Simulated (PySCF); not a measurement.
The cost of calculations on C5H13Si

C5H13Si (SMILES CCC[Si+](C)C) has 19 atoms, and is taken here with a charge of +1 and with spin multiplicity 1. An NMR calculation at the HSE06/pcSseg-1 level (174 basis functions) needed 50 s in PySCF, on 1 thread of an Arm Neoverse V1. Every run below took under a minute.

Neighbour distances: Si–C 1.88 to 1.89 Å, C–C 1.52 to 1.54 Å, C–H 1.09 Å. NMR calculations with field gradients and fields on a grid, run with PySCF 2.14.0 (with in-house routines). Settings: pcSseg-1 (174 functions); density fitting. Each run used 1 thread of an Arm Neoverse V1.

Method  Mean C shielding (ppm)  Mean H shielding (ppm)  HOMO–LUMO gap (eV)  Wall time
HSE06   158.9                   29.53                   5.07                50 s
PBE0    159.8                   29.53                   5.85                29 s

No cost ratio is given, since the runs differ in settings.

Each time is the wall time of a single run on a shared host, where other jobs can slow it. The results hold for the settings shown, and need not be converged.
